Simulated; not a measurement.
GaGePH: results and run times by method

GaGePH has 4 atoms, and is taken here as neutral and with spin multiplicity 6, which need not be its ground state. A run at the CCSDT(Q)/cc-pVDZ level (77 basis functions) needed 4.1 min, on 1 thread of an Arm Neoverse V1. Every run below took under five minutes.

Neighbour distances: Ge–P 2.46 Å, Ga–P 2.48 Å, P–H 1.43 Å. Single points, run with an electronic-structure code. Settings: cc-pVDZ (77 functions). Hardware for each run: 1 thread of an Arm Neoverse V1.

Method            Energy (hartree)  Correlation energy (hartree)  Dipole (D)  Wall time  Notes
PBE               −4342.81038       –                             –           12 s       unrestricted
revPBE            −4343.21602       –                             –           12 s       unrestricted
r²SCAN            −4343.51990       –                             1.89        34 s       unrestricted; also forces
HF                −4339.75016       –                             –           20 s       unrestricted
B3LYP             −4343.68130       –                             –           15 s       unrestricted
BHLYP             −4343.52145       –                             –           11 s       unrestricted
ωB97M-V           −4343.32136       –                             2.02        1.7 min    unrestricted; also forces
B2PLYP            −4342.59890       –                             –           16 s       33 frozen orbitals; unrestricted
RPA@PBE           −4340.08202       −0.38812                      –           18 s       33 frozen orbitals; unrestricted
SC-NEVPT2(13,11)  −4339.92920       –                             –           45 s       frozen core; restricted open-shell
BCCD              −4339.97461       −0.22446                      –           54 s       33 frozen orbitals; unrestricted
CCSD(T)           −4339.98380       −0.23365                      –           68 s       33 frozen orbitals; unrestricted; also forces
CCSDT(Q)          −4339.98660       −0.23644                      –           4.1 min    33 frozen orbitals; unrestricted

No ratio to PBE is drawn for the higher levels, because of different settings or searches for a lower state. CCSDT(Q) lies 2.80 millihartree below CCSD(T).

The CCSDT(Q) run was launched with:
    dft run in.yaml --threads 1 --pin off --events-out ev --progress --plain --max-ram 2393MiB

Each time is the wall time of a single run on a host shared with other jobs, which makes it rough. The times of the program are those of a development build of December 2026. Unless noted, its times include a search for a lower state from other starts. Results belong to these settings; their convergence is not shown here.
